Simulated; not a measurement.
# The cost of calculations on Cu2Se2

Cu2Se2 has 4 atoms, and is taken here as neutral and with spin multiplicity 1. A run at the CCSD(T)/def2-TZVP level (186 basis functions) took 1.8 min, on 4 threads of an Arm Neoverse V2, building on an earlier run.

Neighbour distances: Cu–Se 2.27 Å, Cu–Cu 2.53 Å. Single points, computed with an electronic-structure code. Settings: no search from other starts. Each one ran with 4 threads of an Arm Neoverse V2.

| Method | Basis | Energy (hartree) | Correlation energy (hartree) | HOMO–LUMO gap (eV) | Dipole (D) | Wall time | Notes |
| --- | --- | --- | --- | --- | --- | --- | --- |
| LDA | def2-TZVP (186 functions) | −8071.93132 | – | 0.32 | – | 1.6 s | started from an earlier run |
| PBE-D4 | def2-TZVP (186 functions) | −8083.07317 | – | 0.38 | – | 2.7 s | started from an earlier run |
| r²SCAN-D4 | def2-TZVP (186 functions) | −8084.22008 | – | 0.52 | – | 6.5 s | started from an earlier run |
| HF | def2-TZVP (186 functions) | −8077.58001 | – | 7.24 | – | 4.2 s | started from an earlier run |
| B3LYP-D4 | 6-31G (108 functions) | −8083.04164 | – | 1.88 | – | 2.5 s |  |
| PBE0-D4 | def2-TZVP (186 functions) | −8083.19290 | – | 2.07 | 1.85 | 7.5 s | started from an earlier run; also forces |
| RPA@PBE | def2-TZVP (186 functions) | −8079.34486 | −1.90469 | – | – | 18 s | 36 frozen orbitals; started from an earlier run |
| CCSD(T) | def2-TZVP (186 functions) | −8078.96787 | −1.38786 | – | – | 1.8 min | 36 frozen orbitals; started from an earlier run |

No ratio to PBE-D4/def2-TZVP is drawn for the higher levels, because of different settings or a start from an earlier run.

The CCSD(T)/def2-TZVP run was launched with `dft run in.yaml --threads 4 --pin off --events-out ev --progress --plain --max-ram 4787MiB`.

Times are wall-clock times, each measured once on a host shared with other jobs, which makes it rough. The times of the program are those of a development build of December 2026. The results hold for the settings shown, and need not be converged.
